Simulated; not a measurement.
# C2H3F2N at 13 levels of theory: results, times and hardware

C2H3F2N (SMILES CN=C(F)F) has 8 atoms, and is taken here as neutral and with spin multiplicity 1. A run at the CCSD(T)/def2-TZVPP level (197 basis functions) took 2.0 min, on 2 threads of an Arm Neoverse V1. Every run below took under five minutes.

Neighbour distances: C–F 1.31 to 1.32 Å, C–N 1.23 to 1.44 Å, C–H 1.09 Å. Single points, run with an electronic-structure code. Each run used 2 threads of an Arm Neoverse V1.

| Method | Basis | Energy (hartree) | Correlation energy (hartree) | HOMO–LUMO gap (eV) | Dipole (D) | Wall time | Notes |
| --- | --- | --- | --- | --- | --- | --- | --- |
| BLYP-D4 | def2-TZVPP (197 functions) | −332.52879 | – | 6.28 | – | 2.1 s |  |
| revPBE-D4 | def2-TZVPP (197 functions) | −332.49007 | – | 6.34 | – | 2.1 s |  |
| B97M-V | def2-TZVPP (197 functions) | −332.49745 | – | 7.27 | – | 10 s |  |
| r²SCAN-D4 | def2-TZVPP (197 functions) | −332.42245 | – | 6.94 | 1.59 | 5.0 s | also forces |
| HSE06-D4 | def2-TZVPP (197 functions) | −332.22161 | – | 8.26 | – | 3.2 s |  |
| PBE0-D4 | def2-TZVPP (197 functions) | −332.23671 | – | 9.06 | – | 2.9 s |  |
| ωB97X-V | def2-TZVPP (197 functions) | −332.46994 | – | 13.99 | – | 8.0 s |  |
| PBE-QIDH | def2-TZVPP (197 functions) | −332.18568 | – | – | – | 6.0 s | 5 frozen orbitals |
| MP2 | def2-QZVPP (375 functions) | −332.04575 | −1.10125 | – | – | 23 s | 5 frozen orbitals |
| RPA@PBE | def2-TZVPP (197 functions) | −332.43720 | −1.56791 | – | – | 7.0 s | 5 frozen orbitals |
| CCSD(T) | def2-TZVPP (197 functions) | −332.00305 | −1.07316 | – | – | 2.0 min | 5 frozen orbitals |

On like hardware and at like settings, PBE-QIDH/def2-TZVPP took about 2.8 times as long as BLYP-D4/def2-TZVPP, RPA@PBE/def2-TZVPP about 3.3 times and CCSD(T)/def2-TZVPP about 58 times. No ratio to BLYP-D4/def2-TZVPP is drawn for r²SCAN-D4/def2-TZVPP or MP2/def2-QZVPP, since the runs differ in settings.

Neighbour distances at the start: C–F 1.32 to 1.36 Å, C–N 1.28 to 1.45 Å, C–H 1.04 to 1.14 Å. Geometry optimisations, run with an electronic-structure code.

| Method | Basis | Energy (hartree) | Dipole (D) | Wall time | Hardware |
| --- | --- | --- | --- | --- | --- |
| PBE-D4 | def2-SVP (85 functions) | −331.84112 | 1.51 | 27 s | 2 threads, Arm Neoverse V1 |
| r²SCAN-D4 | def2-SVPD (130 functions) | −332.04340 | 1.68 | 2.0 min | 2 threads, Arm Neoverse N1 |
| B3LYP-D4 | def2-SVP (85 functions) | −332.18797 | 1.63 | 52 s | 1 thread, Arm Neoverse V1 |

No ratio to PBE-D4/def2-SVP is drawn for r²SCAN-D4/def2-SVPD or B3LYP-D4/def2-SVP, since the runs differ in hardware and settings.

The CCSD(T)/def2-TZVPP run was launched with `dft run in.yaml --threads 2 --pin off --events-out ev --progress --plain --max-ram 4352MiB`.

Each time is the wall time of a single run on a shared host, where other jobs can slow it. The times of the program are those of a development build of December 2026. Unless noted, its times include a search for a lower state from other starts. The results hold for the settings shown, and need not be converged.
